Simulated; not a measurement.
# GeSiNH5Cl2 at 8 levels of theory: results, times and hardware

GeSiNH5Cl2 (SMILES Cl[SiH2][NH][GeH2][Cl]) has 10 atoms, and is taken here as neutral and with spin multiplicity 1. A run at the CCSD(T)/def2-TZVPP level (275 basis functions) took 11 s, on one NVIDIA H100 GPU and 2 threads of an AMD EPYC 7R13 (Zen 3). Every run below took under a minute.

Neighbour distances include: Ge–Cl 2.16 Å, Ge–N 1.82 Å, Si–Cl 2.06 Å, Si–N 1.71 Å. Single points, run with an electronic-structure code. Each one ran with one NVIDIA H100 GPU and 2 threads of an AMD EPYC 7R13 (Zen 3).

| Method | Basis | Energy (hartree) | Correlation energy (hartree) | HOMO–LUMO gap (eV) | Dipole (D) | Wall time | Notes |
| --- | --- | --- | --- | --- | --- | --- | --- |
| PBE-D4 | def2-TZVPP (275 functions) | −3343.94630 | – | 5.80 | 1.14 | 4.4 s | also forces |
| r²SCAN-D4 | def2-TZVPP (275 functions) | −3344.73221 | – | 6.46 | 1.17 | 3.8 s | also forces |
| PBE0-D4 | def2-TZVPP (275 functions) | −3344.11172 | – | 8.11 | – | 6.5 s |  |
| ωB97M-V | def2-TZVPP (275 functions) | −3344.64791 | – | 12.10 | 1.17 | 10 s | also forces |
| ωB97X-V | def2-TZVPP (275 functions) | −3344.46890 | – | 12.54 | – | 6.5 s |  |
| B2PLYP | def2-TZVPP (275 functions) | −3344.06330 | – | – | – | 7.5 s | 25 frozen orbitals |
| MP2 | def2-QZVPP (506 functions) | −3342.24305 | −1.29122 | – | – | 9.5 s | 25 frozen orbitals |
| CCSD(T) | def2-TZVPP (275 functions) | −3341.93165 | −1.05968 | – | – | 11 s | 25 frozen orbitals |

No ratio to PBE-D4/def2-TZVPP is drawn for the higher levels, because of different settings or a GPU on a shared host.

The CCSD(T)/def2-TZVPP run was launched with `dft run in.yaml --threads 2 --pin off --events-out ev --progress --plain --max-ram 32768MiB --backend cuda --devices 0, --max-vram 18GiB`.

Each time is the wall time of a single run on a shared host, where other jobs can slow it. Other jobs may have used the GPU too. The program was a development build of December 2026, and later builds may differ in speed. Unless noted, its times include a search for a lower state from other starts. The results hold for the settings shown, and need not be converged.
